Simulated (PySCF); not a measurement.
# What LC-ωPBE and PBE0 cost for C5H9N

C5H9N (SMILES C=NC1CCC1) has 15 atoms, and is taken here as neutral and with spin multiplicity 1. An NMR calculation at the PBE0/pcSseg-1 level (147 basis functions) needed 13 s in PySCF, on 1 thread of an Arm Neoverse V2. Every run below took under a minute.

Neighbour distances: C–N 1.25 to 1.42 Å, C–C 1.53 to 1.54 Å, C–H 1.08 to 1.10 Å. NMR calculations, computed with PySCF 2.14.0 (with in-house routines). Settings: density fitting. Each one ran with 1 thread of an Arm Neoverse V2.

| Method | Basis | Mean C shielding (ppm) | Mean H shielding (ppm) | HOMO–LUMO gap (eV) | Wall time | Notes |
| --- | --- | --- | --- | --- | --- | --- |
| LC-ωPBE | pcSseg-0 (72 functions) | 140.3 | 29.59 | 12.10 | 7.6 s |  |
| PBE0 | pcSseg-1 (147 functions) | 127.9 | 28.20 | 7.02 | 13 s | also field gradients |

No cost ratio is given, since the runs differ in settings.

Each time is the wall time of a single run on a host shared with other jobs, which makes it rough. Results belong to these settings; their convergence is not shown here.
